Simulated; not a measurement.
# What PBE and HSE06 cost for BaTiO3

The system is a periodic cell of composition BaTiO3. A run at the HSE06 level (80 atoms, 1×1×1 k mesh) finished in 40 s, on one NVIDIA H100 GPU and 4 threads of an AMD EPYC 7R13 (Zen 3). Every run below took under a minute.

Cell: 80 atoms, space group P4mm, edges of 11.587, 11.587 and 11.270 Å, angles of 60.9°, 60.9° and 58.2°, 13.35 Å³ per atom. Single points with forces, computed with an electronic-structure code. Settings: a 1×1×1 k mesh; no spin polarisation. Each run used one NVIDIA H100 GPU and 4 threads of an AMD EPYC 7R13 (Zen 3).

| Method | Basis | Gap (eV) | Pressure (GPa) | Largest force (eV/Å) | Wall time | Notes |
| --- | --- | --- | --- | --- | --- | --- |
| PBE | PAW (an earlier set), 420 eV | 1.81 | – | 0.139 | 2.2 s |  |
| r²SCAN | PAW (an earlier set), 500 eV | 2.18 | −2.7 | 0.257 | 3.1 s | also stress |
| HSE06 | PAW (an earlier set), 420 eV | 3.30 | −4.6 | 0.604 | 40 s | also stress |

No ratio to PBE is drawn for r²SCAN or HSE06, since the runs differ in settings. From PBE to HSE06 the gap goes from 1.81 to 3.30 eV.

Each time is the wall time of a single run on a host shared with other jobs, which makes it rough. Other jobs may have used the GPU too. The times of the program are those of a development build of December 2026. Gaps are read on the k mesh, which can miss the band edges. Results belong to these settings; their convergence is not shown here.
